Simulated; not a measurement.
# How long does CCSDT(Q) take for GaN2?

GaN2 has 3 atoms, and is taken here as neutral and with spin multiplicity 4, which need not be its ground state. A run at the CCSDT(Q)/cc-pVDZ level (55 basis functions) needed 49 s, on 1 thread of an Arm Neoverse V1. Every run below took under a minute.

Neighbour distances: Ga–N 1.81 Å. Single points, computed with an electronic-structure code. Settings: unrestricted.

| Method | Basis | Energy (hartree) | Correlation energy (hartree) | Wall time | Hardware | Notes |
| --- | --- | --- | --- | --- | --- | --- |
| PBE | cc-pVDZ (55 functions) | −2033.68516 | – | 7.0 s | 1 thread, Arm Neoverse V1 |  |
| r²SCAN | cc-pVDZ (55 functions) | −2034.03076 | – | 22 s | 1 thread, Arm Neoverse V1 |  |
| HF | cc-pVDZ (55 functions) | −2031.94915 | – | 2.8 s | 1 thread, Arm Neoverse V1 |  |
| B3LYP | cc-pVDZ (55 functions) | −2034.14130 | – | 3.3 s | 1 thread, Arm Neoverse V1 |  |
| PBE0 | cc-pVDZ (55 functions) | −2033.71216 | – | 2.8 s | 1 thread, Arm Neoverse V1 |  |
| ωB97M-V | cc-pVDZ (55 functions) | −2033.94708 | – | 13 s | 1 thread, Arm Neoverse V1 |  |
| B2PLYP | cc-pVDZ (55 functions) | −2033.57179 | – | 5.5 s | 1 thread, Arm Neoverse V1 | 16 frozen orbitals |
| MP2 | 6-31G (47 functions) | −2031.94477 | −0.32573 | 2.9 s | 1 thread, Arm Neoverse V1 | 11 frozen orbitals |
| RPA@PBE | cc-pVDZ (55 functions) | −2032.40826 | −0.54364 | 11 s | 1 thread, Arm Neoverse V1 | 16 frozen orbitals |
| CCSD(T) | cc-pVDZ (55 functions) | −2032.27136 | −0.32221 | 14 s | 1 thread, Arm Neoverse V1 | 16 frozen orbitals |
| CCSD(T) | cc-pVTZ (103 functions) | −2032.44801 | −0.39751 | 14 s | 1 × NVIDIA H100 + 2 threads, AMD EPYC 7R13 (Zen 3) | 16 frozen orbitals; also forces |
| CCSDT(Q) | cc-pVDZ (55 functions) | −2032.27712 | −0.32796 | 49 s | 1 thread, Arm Neoverse V1 | 16 frozen orbitals |

No ratio to PBE/cc-pVDZ is drawn for the higher levels, because of different hardware or settings or searches for a lower state. ⟨S²⟩ of the unrestricted determinant reaches 4.34, against 3.75 for a pure spin state. CCSDT(Q)/cc-pVDZ lies 5.76 millihartree below CCSD(T)/cc-pVDZ. The T1 diagnostic reaches 0.072, so coupled cluster is less dependable here than usual.

The CCSDT(Q)/cc-pVDZ run was launched with `dft run in.yaml --threads 1 --pin off --events-out ev --progress --plain --max-ram 2393MiB`.

Each time is the wall time of a single run on a host shared with other jobs, which makes it rough. Other jobs may have used the GPU too. The program was a development build of December 2026, and later builds may differ in speed. Unless noted, its times include a search for a lower state from other starts. Results belong to these settings; their convergence is not shown here.
